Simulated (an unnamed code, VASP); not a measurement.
Sr2SnSe3: results and run times by method

The system is a crystal of composition Sr2SnSe3. A relaxation of cell and atoms at the r²SCAN+rVV10 level (6 atoms, 6×6×2 k mesh) needed 34 min in VASP, with 1 MPI rank on an AMD EPYC (Zen 5).

Starting cell: 6 atoms, space group P-3m1, edges of 4.336, 4.336 and 10.652 Å, angles of 90°, 90° and 120°, 28.90 Å³ per atom. Relaxation of cell and atoms, computed with VASP 6.6.1. Settings: plane waves to 550 eV with PAW (Se, Sn_d, Sr_sv); a 6×6×2 k mesh; no spin polarisation. r²SCAN+rVV10 took 34 min with 1 MPI rank on an AMD EPYC (Zen 5). Result: relaxed volume 29.62 Å³/atom, gap 1.63 eV.

The time of r²SCAN+rVV10 includes a first relaxation with PBE, which took 4.8 min.

Starting cell: 12 atoms, space group P1, edges of 8.662, 4.321 and 10.583 Å, angles of 90.6°, 90.4° and 120.1°, 28.56 Å³ per atom. Relaxation of cell and atoms, run with the unnamed code. Settings: plane waves to 420 eV with PAW; a 6×6×2 k mesh; no spin polarisation. PBEsol result: relaxed volume 28.90 Å³/atom, gap 1.24 eV.

Each step of the r²SCAN+rVV10 run was launched with:
    mpirun -np 1 vasp_std > vasp.out

Each time is the wall time of a single run on a shared host, where other jobs can slow it. The unnamed code was a development build of December 2026. Gaps are read on the k mesh, which can miss the band edges. Results belong to these settings; their convergence is not shown here.
